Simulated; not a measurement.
# Timings for Cd16NS15: PBE, HSE06 and more

The system is a supercell of composition Cd16NS15 with a charge of −1 per cell. A run at the HSE06 level (32 atoms, 1×1×1 shifted k mesh) took 2.1 min, on 8 threads of an Arm Neoverse V1, building on an earlier run. Every run below took under five minutes.

Cell: 32 atoms, edges of 8.328, 8.328 and 13.535 Å, angles of 90°, 90° and 120°, 25.40 Å³ per atom. Single points with forces, computed with an electronic-structure code. Settings: a 1×1×1 shifted k mesh; no spin polarisation. Hardware for each run: 8 threads of an Arm Neoverse V1.
- LDA (plane waves to 420 eV with PAW (an earlier set)): 9.4 s; gap 2.71 eV, largest force 0.120 eV/Å
- PBE (plane waves to 550 eV with PAW (an earlier set)): 13 s; gap 2.85 eV, largest force 0.014 eV/Å
- r²SCAN (plane waves to 500 eV with PAW (an earlier set)): 16 s; gap 3.22 eV, largest force 0.097 eV/Å
- HSE06 (plane waves to 420 eV with PAW (an earlier set); started from an earlier run; also populations and analysis of states): 2.1 min; gap 3.95 eV, largest force 0.113 eV/Å

No ratio to PBE is drawn for r²SCAN or HSE06, since the runs differ in settings. The gap is 1.24 eV wider with HSE06 than with LDA.

The HSE06 run was launched with `dft run input.yaml --threads 8 --pin off --max-ram 19783MiB --backend cpu --events-out ev --progress --plain --runs-dir out`.

Times are wall-clock times, each measured once on a host shared with other jobs, which makes it rough. The program was a development build of December 2026, and later builds may differ in speed. Gaps lie between the cell's highest filled and lowest empty level on the k mesh. The 1×1×1 mesh is coarse, and a denser one would cost more. Results belong to these settings; their convergence is not shown here.
